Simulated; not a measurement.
# C5H5FN2: results and run times by method

C5H5FN2 (SMILES C=Cn1ccnc1F) has 13 atoms, and is taken here as neutral and with spin multiplicity 1. A run at the r²SCAN-D4/def2-SVP level (137 basis functions) took 3.3 s, on 2 threads of an Arm Neoverse V2. Every run below took under ten seconds.

Neighbour distances: C–F 1.32 Å, C–N 1.29 to 1.39 Å, C–C 1.32 to 1.36 Å, C–H 1.07 to 1.08 Å. Single points, run with an electronic-structure code. Hardware for each run: 2 threads of an Arm Neoverse V2.

| Method | Basis | Energy (hartree) | HOMO–LUMO gap (eV) | Wall time | Notes |
| --- | --- | --- | --- | --- | --- |
| r²SCAN-D4 | def2-SVP (137 functions) | −402.33733 | 4.36 | 3.3 s | no search from other starts |
| HF | STO-3G (45 functions) | −395.38563 | – | 0.26 s |  |

No cost ratio is given, since the runs differ in settings.

The r²SCAN-D4/def2-SVP run was launched with `dft run input.yaml --threads 2 --pin off --max-ram 5220MiB --events-out events.jsonl --progress --plain --runs-dir runs`.

Each time is the wall time of a single run on a host shared with other jobs, which makes it rough. The times of the program are those of a development build of December 2026. Unless noted, its times include a search for a lower state from other starts. The results hold for the settings shown, and need not be converged.
